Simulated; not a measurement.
# C2H3Ca at 2 levels of theory: results, times and hardware

C2H3Ca has 6 atoms, and is taken here with a charge of +1 and with spin multiplicity 1. A run at the r²SCAN-D4/def2-SVP level (67 basis functions) needed 1.4 s, on 1 thread of an Arm Neoverse V2. Every run below took under ten seconds.

Neighbour distances: Ca–C 2.20 Å, C–C 1.20 Å, C–H 1.06 Å. No bond of normal length joins C2HCa, H and H, which come within 0.86 Å. Single points, computed with an electronic-structure code. Hardware for each run: 1 thread of an Arm Neoverse V2.
- r²SCAN-D4 (def2-SVP, 67 functions; no search from other starts): 1.4 s; energy −755.03968 hartree
- HF (STO-3G, 26 functions): 0.10 s; energy −746.17255 hartree

No cost ratio is given, since the runs differ in settings.

The r²SCAN-D4/def2-SVP run was launched with `dft run input.yaml --threads 1 --pin off --max-ram 2610MiB --events-out events.jsonl --progress --plain --runs-dir runs`.

Each time is the wall time of a single run on a shared host, where other jobs can slow it. The program was a development build of December 2026, and later builds may differ in speed. Unless noted, its times include a search for a lower state from other starts. The results hold for the settings shown, and need not be converged.
